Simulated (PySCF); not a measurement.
# C3H6OSi: results and run times by method

C3H6OSi (SMILES C=CC(=O)[SiH3]) has 11 atoms, and is taken here as neutral and with spin multiplicity 1. An NMR calculation at the B3LYP/pcSseg-2 level (271 basis functions) finished in 27 s in PySCF, on 1 thread of an Arm Neoverse V2. Every run below took under a minute.

Neighbour distances include: Si–C 1.95 Å, C–O 1.21 Å, C–C 1.34 to 1.48 Å, Si–H 1.49 to 1.50 Å. NMR calculations, run with PySCF 2.14.0 (with in-house routines). Settings: pcSseg-2 (271 functions); density fitting. Each one ran with 1 thread of an Arm Neoverse V2.

| Method | Mean C shielding (ppm) | Mean H shielding (ppm) | HOMO–LUMO gap (eV) | Wall time |
| --- | --- | --- | --- | --- |
| BP86 | 1.1 | 25.82 | 2.46 | 39 s |
| PBE | 0.6 | 25.75 | 2.44 | 43 s |
| B3LYP | −0.9 | 26.05 | 4.48 | 27 s |
| PBE0 | 3.9 | 25.82 | 4.92 | 27 s |
| ωB97X-D | 3.0 | 25.95 | 8.61 | 34 s |

With matching settings and hardware, PBE0 took about 0.62 times as long as PBE. A ratio under one can come from fewer iterations or a quieter host.

Another geometry was used too. Neighbour distances include: Si–C 1.92 Å, C–O 1.22 Å, C–C 1.33 to 1.48 Å, Si–H 1.46 Å. Single points with forces, run with PySCF 2.14.0. Settings: def2-SVP (104 functions). Hardware for each run: 1 thread of an Intel Xeon at 2.5 GHz (Skylake/Cascade Lake).

| Method | Energy (hartree) | Correlation energy (hartree) | HOMO–LUMO gap (eV) | Dipole (D) | Wall time | Notes |
| --- | --- | --- | --- | --- | --- | --- |
| HF | −480.60947 | – | 12.63 | 2.67 | 23 s |  |
| MP2 | −481.28016 | −0.67070 | – | – | 47 s | 9 frozen orbitals |

With matching settings and hardware, MP2 took about 2.0 times as long as HF.

The MP2/def2-SVP run was launched with `OMP_NUM_THREADS=1 python job.py`.

Each time is the wall time of a single run on a shared host, where other jobs can slow it. Results belong to these settings; their convergence is not shown here.
